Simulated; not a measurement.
# What PBE and PBE0 cost for C2H6Te

C2H6Te has 9 atoms, and is taken here with a charge of −1 and with spin multiplicity 2. A run at the PBE0-D4/def2-TZVPD level (187 basis functions) needed 9.5 s, on 4 threads of an Intel Xeon at 2.5 GHz, building on an earlier run. Every run below took under a minute.

Neighbour distances: C–Te 2.16 Å, C–H 1.10 Å. Single points, computed with an electronic-structure code. Settings: def2-TZVPD (187 functions); unrestricted; no search from other starts; core potential; started from an earlier run. Each run used 4 threads of an Intel Xeon at 2.5 GHz.
- PBE-D4: 5.5 s; energy −347.73866 hartree
- r²SCAN-D4: 16 s; energy −347.90493 hartree
- PBE0-D4: 9.5 s; energy −347.76662 hartree

No ratio to PBE-D4 is drawn for r²SCAN-D4 or PBE0-D4, because of a start from an earlier run. The highest filled level lies above zero in at least one run, where the extra charge is then held only by the finite basis.

The PBE0-D4 run was launched with `dft run in.yaml --threads 4 --pin off --events-out ev --progress --plain --max-ram 3916MiB`.

Times are wall-clock times, each measured once on a host shared with other jobs, which makes it rough. The program was a development build of December 2026, and later builds may differ in speed. Results belong to these settings; their convergence is not shown here.
